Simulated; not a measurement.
BiOI: results and run times by method

The system is a crystal of composition BiOI. A run at the HSE06 level (6 atoms, 4×4×2 k mesh) took 1.7 min, on one NVIDIA H100 GPU and 2 threads of an AMD EPYC 7R13 (Zen 3). Every run below took under five minutes.

Cell: 6 atoms, space group P4/nmm, edges of 3.991, 3.991 and 9.233 Å, angles of 90°, 24.51 Å³ per atom. Single points with forces, stress and bands on a path, computed with an electronic-structure code. Settings: no spin polarisation.

Method  Basis        k mesh  Gap (eV)  Pressure (GPa)  Largest force (eV/Å)  Wall time  Hardware
PBE     PAW, 420 eV  6×6×4   1.60      2.9             0.360                 12 s       2 threads, AMD EPYC 7R13 (Zen 3)
r²SCAN  PAW, 500 eV  6×6×4   1.97      1.1             0.013                 14 s       2 threads, AMD EPYC 7R13 (Zen 3)
HF      PAW, 420 eV  4×4×2   8.11      3.0             0.752                 1.7 min    1 × NVIDIA H100 + 2 threads, AMD EPYC 7R13 (Zen 3)
HSE06   PAW, 420 eV  4×4×2   2.37      0.2             0.112                 1.7 min    1 × NVIDIA H100 + 2 threads, AMD EPYC 7R13 (Zen 3)
PBE0    PAW, 420 eV  4×4×2   3.04      0.2             0.120                 84 s       1 × NVIDIA H100 + 2 threads, AMD EPYC 7R13 (Zen 3)

No ratio to PBE is drawn for r²SCAN, HSE06 or PBE0, since the runs differ in hardware or settings.

Starting cell: 6 atoms, space group P4/nmm, edges of 4.001, 4.001 and 9.137 Å, angles of 90°, 24.37 Å³ per atom. Relaxations of cell and atoms, computed with an electronic-structure code. Settings: a 6×6×4 k mesh; no spin polarisation. Hardware for each run: 2 threads of an AMD EPYC 7R13 (Zen 3).

Method        Basis        Relaxed volume (Å³/atom)  Gap (eV)  Wall time
PBE-D4        PAW, 420 eV  24.35                     1.62      18 s
r²SCAN+rVV10  PAW, 500 eV  24.51                     1.93      1.7 min

No cost ratio is given, since the runs differ in settings.

The r²SCAN+rVV10 run was launched with:
    dft run input.yaml --threads 2 --pin off --max-ram 29491MiB --backend cpu --events-out ev --progress --plain --runs-dir out

Times are wall-clock times, each measured once on a shared host, where other jobs can slow it. Other jobs may have used the GPU too. The program was a development build of December 2026, and later builds may differ in speed. Gaps are read on the k mesh, which can miss the band edges. Results belong to these settings; their convergence is not shown here.
